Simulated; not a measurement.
# CH2AlBGa at 2 levels of theory: results, times and hardware

CH2AlBGa (SMILES B=[C]1[AlH][Ga]1) has 6 atoms, and is taken here as neutral and with spin multiplicity 2. A run at the r²SCAN-D4/def2-SVP level (88 basis functions) took 2.7 s, on 2 threads of an Intel Xeon at 2.7 GHz. Every run below took under a minute.

Neighbour distances include: Ga–Al 2.71 Å, Ga–C 2.20 Å, Al–C 1.96 Å, B–C 1.38 Å. Single points, run with an electronic-structure code. Settings: unrestricted. Each one ran with 2 threads of an Intel Xeon at 2.7 GHz.
- r²SCAN-D4 (def2-SVP, 88 functions; no search from other starts): 2.7 s; energy −2230.90327 hartree
- HF (STO-3G, 39 functions): 11 s; energy −2202.80076 hartree

No ratio is drawn from the two times, since the runs differ in settings. ⟨S²⟩ of the unrestricted determinant reaches 1.93, against 0.75 for a pure spin state.

The r²SCAN-D4/def2-SVP run was launched with `dft run input.yaml --threads 2 --pin off --max-ram 4350MiB --events-out events.jsonl --progress --plain --runs-dir runs`.

Each time is the wall time of a single run on a host shared with other jobs, which makes it rough. The times of the program are those of a development build of December 2026. Unless noted, its times include a search for a lower state from other starts. Results belong to these settings; their convergence is not shown here.
